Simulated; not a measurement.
Timings for Be6O6: PBE, CCSD(T) and more

Be6O6 has 12 atoms, and is taken here as neutral and with spin multiplicity 1. A run at the CCSD(T)/def2-SVP level (138 basis functions) finished in 53 s, on 4 threads of an Arm Neoverse V2, building on an earlier run. Every run below took under a minute.

Neighbour distances: Be–O 1.58 to 1.70 Å, Be–Be 2.11 Å. Single points, run with an electronic-structure code. Settings: no search from other starts. Hardware for each run: 4 threads of an Arm Neoverse V2.

Method      Basis                      Energy (hartree)  Correlation energy (hartree)  HOMO–LUMO gap (eV)  Wall time  Notes
PBE-D4      def2-TZVP (300 functions)  −540.16234        –                             4.85                3.7 s      started from an earlier run
r²SCAN-D4   def2-TZVP (300 functions)  −540.55267        –                             5.66                8.5 s      started from an earlier run
HF          6-31G (108 functions)      −537.62174        –                             14.66               0.60 s
B3LYP-D4    def2-TZVP (300 functions)  −540.86749        –                             6.66                6.0 s      started from an earlier run
r²SCAN0-D4  def2-TZVP (300 functions)  −540.47863        –                             7.72                10 s       started from an earlier run
ωB97X-V     def2-TZVP (300 functions)  −540.63409        –                             11.33               16 s       started from an earlier run
MP2         def2-TZVP (300 functions)  −539.79953        −1.83472                      –                   7.5 s      6 frozen orbitals; started from an earlier run
RPA@PBE     def2-TZVP (300 functions)  −540.66767        −2.81591                      –                   13 s       6 frozen orbitals; started from an earlier run
CCSD(T)     def2-SVP (138 functions)   −538.59348        −1.32322                      –                   53 s       6 frozen orbitals; started from an earlier run

No ratio to PBE-D4/def2-TZVP is drawn for the higher levels, because of different settings or a start from an earlier run.

The CCSD(T)/def2-SVP run was launched with:
    dft run in.yaml --threads 4 --pin off --events-out ev --progress --plain --max-ram 4787MiB

Times are wall-clock times, each measured once on a shared host, where other jobs can slow it. The program was a development build of December 2026, and later builds may differ in speed. The results hold for the settings shown, and need not be converged.
